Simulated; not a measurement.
Timings for CH3AsOS: PBE, CCSD(T) and more

CH3AsOS (SMILES O=C=S.[AsH3]) has 7 atoms, and is taken here as neutral and with spin multiplicity 1. A run at the CCSD(T)/def2-TZVPPD level (233 basis functions) took 37 s, on 4 threads of an Intel Xeon 6975P-C (Granite Rapids). Every run below took under a minute.

Neighbour distances: C–S 1.56 Å, C–O 1.15 Å, As–H 1.52 Å. No bond of normal length joins AsH3 and COS, which come within 3.77 Å. Single points, run with an electronic-structure code. Each run used 4 threads of an Intel Xeon 6975P-C (Granite Rapids).

Method     Basis                        Energy (hartree)  Correlation energy (hartree)  HOMO–LUMO gap (eV)  Wall time  Notes
PBE-D4     def2-TZVPPD (233 functions)  −2748.64162       –                             –                   1.0 s
revPBE-D4  def2-TZVPPD (233 functions)  −2749.00626       –                             –                   1.2 s
B97M-V     def2-TZVPPD (233 functions)  −2748.73498       –                             –                   3.2 s
r²SCAN-D4  def2-TZVPPD (233 functions)  −2749.17472       –                             –                   1.8 s
HF         STO-3G (40 functions)        −2715.41063       –                             –                   0.15 s
B3LYP-D4   def2-TZVPPD (233 functions)  −2749.33926       –                             –                   1.6 s
PBE0-D4    def2-TZVPPD (233 functions)  −2748.72907       –                             6.89                1.6 s
ωB97M-V    def2-TZVPPD (233 functions)  −2749.07737       –                             –                   3.7 s
B2PLYP     def2-TZVPPD (233 functions)  −2748.69022       –                             –                   2.8 s      16 frozen orbitals
MP2        def2-QZVPPD (402 functions)  −2747.49239       −1.16061                      –                   8.5 s      16 frozen orbitals
CCSD(T)    def2-TZVPPD (233 functions)  −2747.17188       −0.90040                      –                   37 s       16 frozen orbitals

At the same numerical settings on the same kind of machine, ωB97M-V/def2-TZVPPD took about 3.7 times as long as PBE-D4/def2-TZVPPD, B2PLYP/def2-TZVPPD about 2.8 times and CCSD(T)/def2-TZVPPD about 37 times. No ratio to PBE-D4/def2-TZVPPD is drawn for MP2/def2-QZVPPD, since the runs differ in settings.

The CCSD(T)/def2-TZVPPD run was launched with:
    dft run in.yaml --threads 4 --pin off --events-out ev --progress --plain --max-ram 9574MiB

Each time is the wall time of a single run on a shared host, where other jobs can slow it. The times of the program are those of a development build of December 2026. Unless noted, its times include a search for a lower state from other starts. Results belong to these settings; their convergence is not shown here.
